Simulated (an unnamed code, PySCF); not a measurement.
# What r²SCAN cost for C6H7ClN2

C6H7ClN2 (SMILES C=CCn1cc(Cl)cn1) has 16 atoms, and is taken here as neutral and with spin multiplicity 1. An NMR calculation at the PBE0/pcSseg-1 level (195 basis functions) finished in PySCF.

Neighbour distances include: C–Cl 1.71 Å, N–N 1.33 Å, C–N 1.32 to 1.44 Å, C–C 1.32 to 1.50 Å. Single points, computed with the unnamed code. Each one ran with 4 threads of an Arm Neoverse V1.
- r²SCAN-D4 (def2-SVP, 165 functions; no search from other starts): 2.6 s; energy −801.88231 hartree
- HF (STO-3G, 56 functions): 0.26 s; energy −790.48609 hartree

No ratio is drawn from the two times, since the runs differ in settings.

Another geometry was used too. Neighbour distances include: C–Cl 1.71 Å, N–N 1.32 Å, C–N 1.32 to 1.44 Å, C–C 1.32 to 1.50 Å. NMR calculation with field gradients and fields on a grid, computed with PySCF 2.14.0 (with in-house routines). Settings: pcSseg-1 (195 functions); density fitting; PBE0. Result: mean C shielding 65.9 ppm, mean H shielding 25.75 ppm, HOMO–LUMO gap 6.70 eV.

The r²SCAN-D4/def2-SVP run was launched with `dft run input.yaml --threads 4 --pin off --max-ram 7830MiB --events-out events.jsonl --progress --plain --runs-dir runs`.

Times are wall-clock times, each measured once on a shared host, where other jobs can slow it. The unnamed code was a development build of December 2026, and later builds may differ in speed. Unless noted, its times include a search for a lower state from other starts. The results hold for the settings shown, and need not be converged.
